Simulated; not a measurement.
# How long does CCSD(T) take for C2H6BF?

C2H6BF has 10 atoms, and is taken here with a charge of +1 and with spin multiplicity 2. A run at the CCSD(T)/def2-TZVPP level (208 basis functions) needed 3.0 min, on 4 threads of an Arm Neoverse V2.

Neighbour distances: B–F 1.34 Å, B–C 1.56 Å, C–H 1.09 to 1.10 Å. Single points, computed with an electronic-structure code. Settings: unrestricted. Each one ran with 4 threads of an Arm Neoverse V2.

| Method | Basis | Energy (hartree) | Correlation energy (hartree) | Wall time | Notes |
| --- | --- | --- | --- | --- | --- |
| PBE-D4 | def2-TZVPP (208 functions) | −204.03335 | – | 2.9 s |  |
| r²SCAN-D4 | def2-TZVPP (208 functions) | −204.17268 | – | 4.0 s |  |
| B3LYP-D4 | def2-TZVPP (208 functions) | −204.29294 | – | 2.7 s |  |
| PBE0-D4 | def2-TZVPP (208 functions) | −204.04398 | – | 2.5 s |  |
| ωB97M-V | def2-TZVPP (208 functions) | −204.17772 | – | 8.0 s |  |
| B2PLYP | def2-TZVPP (208 functions) | −204.11187 | – | 4.2 s | 4 frozen orbitals |
| MP2 | def2-QZVPP (408 functions) | −203.86063 | −0.73102 | 20 s | 4 frozen orbitals |
| CCSD(T) | def2-TZVPP (208 functions) | −203.86411 | −0.74414 | 3.0 min | 4 frozen orbitals |

No ratio to PBE-D4/def2-TZVPP is drawn for the higher levels, because of different settings or searches for a lower state.

The CCSD(T)/def2-TZVPP run was launched with `dft run in.yaml --threads 4 --pin off --events-out ev --progress --plain --max-ram 10444MiB`.

Each time is the wall time of a single run on a shared host, where other jobs can slow it. The times of the program are those of a development build of December 2026. Unless noted, its times include a search for a lower state from other starts. Results belong to these settings; their convergence is not shown here.
